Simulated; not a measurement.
# AlGeSiHF2 at 2 levels of theory: results, times and hardware

AlGeSiHF2 has 6 atoms, and is taken here as neutral and with spin multiplicity 1. A run at the r²SCAN-D4/def2-SVP level (101 basis functions) finished in 1.8 s, on 1 thread of an Intel Xeon 6975P-C (Granite Rapids). Every run below took under ten seconds.

Neighbour distances include: Ge–Si 2.32 Å, Al–Ge 2.41 Å, Al–Si 2.42 Å, Al–F 1.72 Å. No bond of normal length joins AlGeSiF and HF, which come within 1.84 Å. Single points, computed with an electronic-structure code. Each one ran with 1 thread of an Intel Xeon 6975P-C (Granite Rapids).
- r²SCAN-D4 (def2-SVP, 101 functions; no search from other starts): 1.8 s; energy −2808.51974 hartree, HOMO–LUMO gap 1.00 eV
- HF (STO-3G, 47 functions): 0.36 s; energy −2772.86422 hartree

No cost ratio is given, since the runs differ in settings.

The r²SCAN-D4/def2-SVP run was launched with `dft run input.yaml --threads 1 --pin off --max-ram 2610MiB --events-out events.jsonl --progress --plain --runs-dir runs`.

Times are wall-clock times, each measured once on a shared host, where other jobs can slow it. The times of the program are those of a development build of December 2026. Unless noted, its times include a search for a lower state from other starts. Results belong to these settings; their convergence is not shown here.
